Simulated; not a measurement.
# What PBE and CCSD(T) cost for C3H13GeNO3Si

C3H13GeNO3Si has 22 atoms, and is taken here as neutral and with spin multiplicity 1. A run at the CCSD(T)/def2-TZVPP level needed 60 s, on one NVIDIA H100 GPU and 4 threads of an AMD EPYC 7R13 (Zen 3). Every run below took under five minutes.

Neighbour distances include: Ge–O 1.76 Å, Ge–N 1.80 Å, Si–N 1.74 Å, C–O 1.40 to 1.41 Å. Single points, run with an electronic-structure code. Settings: def2-TZVPP. Each run used one NVIDIA H100 GPU and 4 threads of an AMD EPYC 7R13 (Zen 3).

| Method | Energy (hartree) | Dipole (D) | Wall time | Notes |
| --- | --- | --- | --- | --- |
| LDA | −2761.79157 | 0.60 | 3.7 s | also forces |
| PBE-D4 | −2768.39116 | 0.57 | 3.8 s | also forces |
| B97M-V | −2768.78395 | 0.57 | 5.8 s | also forces |
| r²SCAN-D4 | −2769.07731 | 0.59 | 3.6 s | also forces |
| B3LYP-D4 | −2769.43049 | 0.62 | 3.6 s | also forces |
| PBE0-D4 | −2768.49827 | 0.61 | 3.1 s | also forces |
| ωB97M-V | −2769.02758 | 0.62 | 6.4 s | also forces |
| PBE-QIDH | −2768.02620 | – | 4.0 s |  |
| MP2 | −2766.60734 | – | 5.1 s |  |
| CCSD(T) | −2766.73994 | – | 60 s |  |

No ratio to PBE-D4 is drawn for the higher levels, because of different settings or a GPU on a shared host.

Times are wall-clock times, each measured once on a shared host, where other jobs can slow it. Other jobs may have used the GPU too. The times of the program are those of a development build of December 2026. Unless noted, its times include a search for a lower state from other starts. The results hold for the settings shown, and need not be converged.
